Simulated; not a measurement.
# The cost of calculations on C4H5NO2

C4H5NO2 (SMILES COc1cocn1) has 12 atoms, and is taken here as neutral and with spin multiplicity 1. A run at the CCSD(T)/def2-SVP level (123 basis functions) needed 44 s, on 2 threads of an Intel Xeon at 2.5 GHz (Skylake/Cascade Lake). Every run below took under a minute.

Neighbour distances: C–O 1.33 to 1.41 Å, C–N 1.30 to 1.37 Å, C–C 1.37 Å, C–H 1.08 to 1.10 Å. Single points, run with an electronic-structure code. Each one ran with 2 threads of an Intel Xeon at 2.5 GHz (Skylake/Cascade Lake).
- MP2 (def2-TZVPP, 287 functions; 7 frozen orbitals): 21 s; energy −359.95784 hartree, correlation energy −1.30077 hartree
- CCSD(T) (def2-SVP, 123 functions; 7 frozen orbitals): 44 s; energy −359.36383 hartree, correlation energy −1.12376 hartree

No ratio is drawn from the two times, since the runs differ in settings.

Another geometry was used too. Neighbour distances: C–O 1.33 to 1.42 Å, C–N 1.29 to 1.37 Å, C–C 1.37 Å, C–H 1.07 to 1.09 Å. Single point, run with an electronic-structure code. Settings: def2-SVP (123 functions); no search from other starts. r²SCAN-D4 took 4.5 s on 2 threads of an Intel Xeon at 2.5 GHz (Skylake/Cascade Lake). Result: energy −360.13476 hartree, HOMO–LUMO gap 4.62 eV.

The CCSD(T)/def2-SVP run was launched with `dft run input.yaml --threads 2 --pin off --max-ram 5220MiB --events-out events.jsonl --progress --plain --runs-dir runs`.

Each time is the wall time of a single run on a host shared with other jobs, which makes it rough. The program was a development build of December 2026, and later builds may differ in speed. Unless noted, its times include a search for a lower state from other starts. Results belong to these settings; their convergence is not shown here.
